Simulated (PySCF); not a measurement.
# The cost of calculations on C4H11BO2

C4H11BO2 (SMILES COBCCOC) has 18 atoms, and is taken here as neutral and with spin multiplicity 1. An NMR calculation at the PBE0/pcSseg-1 level (174 basis functions) finished in 24 s in PySCF, on 1 thread of an Arm Neoverse V2. Every run below took under a minute.

Neighbour distances include: C–O 1.39 to 1.40 Å, B–O 1.35 Å, C–C 1.51 Å, B–C 1.57 Å. NMR calculations, computed with PySCF 2.14.0 (with in-house routines). Settings: pcSseg-1 (174 functions); density fitting. Each one ran with 1 thread of an Arm Neoverse V2.

| Method | Mean C shielding (ppm) | Mean H shielding (ppm) | HOMO–LUMO gap (eV) | Wall time | Notes |
| --- | --- | --- | --- | --- | --- |
| PBE0 | 129.5 | 28.02 | 7.32 | 24 s | also field gradients and fields on a grid |
| WP04 | 117.2 | 28.51 | 6.60 | 17 s |  |

No ratio is drawn from the two times, since the runs differ in settings.

Times are wall-clock times, each measured once on a shared host, where other jobs can slow it. The results hold for the settings shown, and need not be converged.
